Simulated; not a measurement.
# How long does PBE0 take for Ag2S2?

Ag2S2 has 4 atoms, and is taken here as neutral and with spin multiplicity 3, which need not be its ground state. A run at the PBE0-D4/def2-TZVPD level (172 basis functions) finished in 25 s, on 4 threads of an Arm Neoverse V2. Every run below took under a minute.

Neighbour distances: Ag–Ag 2.85 Å, Ag–S 2.46 Å. Single points, computed with an electronic-structure code. Settings: def2-TZVPD (172 functions); unrestricted; no search from other starts; core potential. Hardware for each run: 4 threads of an Arm Neoverse V2.

| Method | Energy (hartree) | Wall time | Notes |
| --- | --- | --- | --- |
| PBE-D4 | −1090.12258 | 4.6 s | started from an earlier run |
| r²SCAN-D4 | −1090.47183 | 13 s | started from an earlier run |
| PBE0-D4 | −1090.12432 | 25 s |  |

No ratio to PBE-D4 is drawn for r²SCAN-D4 or PBE0-D4, because of different settings or a start from an earlier run.

The PBE0-D4 run was launched with `dft run in.yaml --threads 4 --pin off --events-out ev --progress --plain --max-ram 3916MiB`.

Times are wall-clock times, each measured once on a shared host, where other jobs can slow it. The times of the program are those of a development build of December 2026. The results hold for the settings shown, and need not be converged.
